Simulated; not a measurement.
# Timings for PtGa2Te4: PBEsol and r²SCAN

The system is a crystal of composition PtGa2Te4. A relaxation of cell and atoms at the r²SCAN+rVV10 level (7 atoms, 6×6×6 k mesh) needed 2.1 min, on 4 threads of an Arm Neoverse V1. Every run below took under ten minutes.

Starting cell: 7 atoms, space group R-3m, edges of 12.698 Å, angles of 18.1°, 24.72 Å³ per atom. Relaxation of cell and atoms, run with an electronic-structure code. Settings: plane waves to 500 eV with PAW; a 6×6×6 k mesh; no spin polarisation. r²SCAN+rVV10 took 2.1 min on 4 threads of an Arm Neoverse V1. Result: relaxed volume 25.44 Å³/atom, no gap.

Starting cell: 7 atoms, space group P1, edges of 12.592, 12.557 and 12.555 Å, angles of 18.3°, 18.2° and 18.5°, 24.51 Å³ per atom. Relaxation of cell and atoms, run with an electronic-structure code. Further output: fields on a grid. Settings: plane waves to 420 eV with PAW; a 6×6×6 k mesh; no spin polarisation. PBEsol took 8.4 min on 4 threads of an Arm Neoverse V1. Result: relaxed volume 24.86 Å³/atom, no gap.

The r²SCAN+rVV10 run was launched with `dft run input.yaml --threads 4 --pin off --max-ram 4608MiB --backend cpu --events-out ev --progress --plain --runs-dir out`.

Each time is the wall time of a single run on a shared host, where other jobs can slow it. The program was a development build of December 2026, and later builds may differ in speed. Results belong to these settings; their convergence is not shown here.
